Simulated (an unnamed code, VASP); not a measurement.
# CaCoO2 at 2 levels of theory: results, times and hardware

The system is a crystal of composition CaCoO2. A run at the r²SCAN level (4 atoms, 9×9×10 k mesh) needed 4.3 min in VASP, with 1 MPI rank on an Intel Xeon Platinum 8488C (Sapphire Rapids).

Starting cell: 4 atoms, space group P4/mmm, edges of 3.802, 3.802 and 3.221 Å, angles of 90°, 11.64 Å³ per atom. Relaxation of cell and atoms, run with the unnamed code. Further output: populations and fields on a grid. Settings: plane waves to 420 eV with PAW; a 12×12×14 k mesh; spin-polarised; PBE. Result: relaxed volume 11.70 Å³/atom, no gap, net moment 1.91 μB.

Another cell: 4 atoms, space group P4/mmm, edges of 3.935, 3.935 and 3.392 Å, angles of 90°, 13.13 Å³ per atom. Single point with forces and stress, run with VASP 6.6.1. Settings: plane waves to 660 eV with PAW (Ca_sv, Co, O); a 9×9×10 k mesh; no spin polarisation. r²SCAN took 4.3 min with 1 MPI rank on an Intel Xeon Platinum 8488C (Sapphire Rapids). Result: no gap, pressure −18.9 GPa.

The time of r²SCAN includes a first step with PBE, which took 63 s. A busy host probably lengthened the run of r²SCAN.

Each step of the r²SCAN run was launched with `mpirun -np 1 vasp_std > vasp.out`.

Times are wall-clock times, each measured once on a shared host, where other jobs can slow it. The unnamed code was a development build of December 2026. Results belong to these settings; their convergence is not shown here.
